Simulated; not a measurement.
Timings for BGeSiH5O: PBE, CCSD(T) and more

BGeSiH5O (SMILES [GeH3][SiH]1BO1) has 9 atoms, and is taken here as neutral and with spin multiplicity 1. A run at the CCSD(T)/def2-TZVPP level (222 basis functions) finished in 24 s, on 4 threads of an AMD EPYC 9R45 (Zen 5). Every run below took under five minutes.

Neighbour distances include: Ge–Si 2.37 Å, Si–O 1.77 Å, B–Si 1.91 Å, B–O 1.34 Å. Single points, computed with an electronic-structure code. Hardware for each run: 4 threads of an AMD EPYC 9R45 (Zen 5).

Method        Basis                       Energy (hartree)  Correlation energy (hartree)  HOMO–LUMO gap (eV)  Dipole (D)  Wall time  Notes
BLYP-D4       def2-TZVPP (222 functions)  −2469.67709       –                             3.84                –           0.75 s
revPBE-D4     def2-TZVPP (222 functions)  −2469.40609       –                             3.86                –           0.70 s
B97M-V        def2-TZVPP (222 functions)  −2469.16967       –                             4.30                –           2.5 s
r²SCAN-D4     def2-TZVPP (222 functions)  −2469.55135       –                             4.29                0.92        1.4 s      also forces
CAM-B3LYP-D4  def2-TZVPP (222 functions)  −2469.72668       –                             8.21                –           1.2 s
HSE06-D4      def2-TZVPP (222 functions)  −2469.12919       –                             5.09                –           1.1 s
PBE0-D4       def2-TZVPP (222 functions)  −2469.14110       –                             5.86                –           0.95 s
B2PLYP        def2-TZVPP (222 functions)  −2469.07150       –                             –                   –           1.6 s      16 frozen orbitals
MP2           def2-QZVPP (423 functions)  −2467.88283       −1.00916                      –                   –           6.0 s      16 frozen orbitals
RPA@PBE       def2-TZVPP (222 functions)  −2467.93398       −1.18453                      –                   –           1.4 s      16 frozen orbitals
CCSD(T)       def2-TZVPP (222 functions)  −2467.59350       −0.77573                      –                   –           24 s       16 frozen orbitals

At the same numerical settings on the same kind of machine, B2PLYP/def2-TZVPP took about 0.63 times as long as B97M-V/def2-TZVPP, RPA@PBE/def2-TZVPP about 0.53 times and CCSD(T)/def2-TZVPP about 9.4 times. A ratio under one can come from fewer iterations or a quieter host. No ratio to B97M-V/def2-TZVPP is drawn for PBE0-D4/def2-TZVPP or MP2/def2-QZVPP, because of different settings or a very short run.

Neighbour distances at the start include: Ge–Si 2.39 Å, Si–O 1.85 Å, B–Si 1.94 Å, B–O 1.33 Å. Geometry optimisations, computed with an electronic-structure code.

Method   Basis                      Energy (hartree)  Correlation energy (hartree)  Dipole (D)  Wall time  Hardware
PBE-D4   def2-SVP (103 functions)   −2468.56915       –                             1.01        36 s       1 thread, Arm Neoverse V2
PBE0-D4  def2-TZVP (177 functions)  −2469.13999       –                             1.05        17 s       4 threads, AMD EPYC 9R45 (Zen 5)
MP2      def2-SVP (103 functions)   −2466.92283       −0.59854                      –           96 s       1 thread, Arm Neoverse V2

No ratio to PBE-D4/def2-SVP is drawn for PBE0-D4/def2-TZVP or MP2/def2-SVP, because of different hardware or settings or possibly different numbers of steps.

The CCSD(T)/def2-TZVPP run was launched with:
    dft run in.yaml --threads 4 --pin off --events-out ev --progress --plain --max-ram 10444MiB

Each time is the wall time of a single run on a host shared with other jobs, which makes it rough. The times of the program are those of a development build of December 2026. Unless noted, its times include a search for a lower state from other starts. The results hold for the settings shown, and need not be converged.
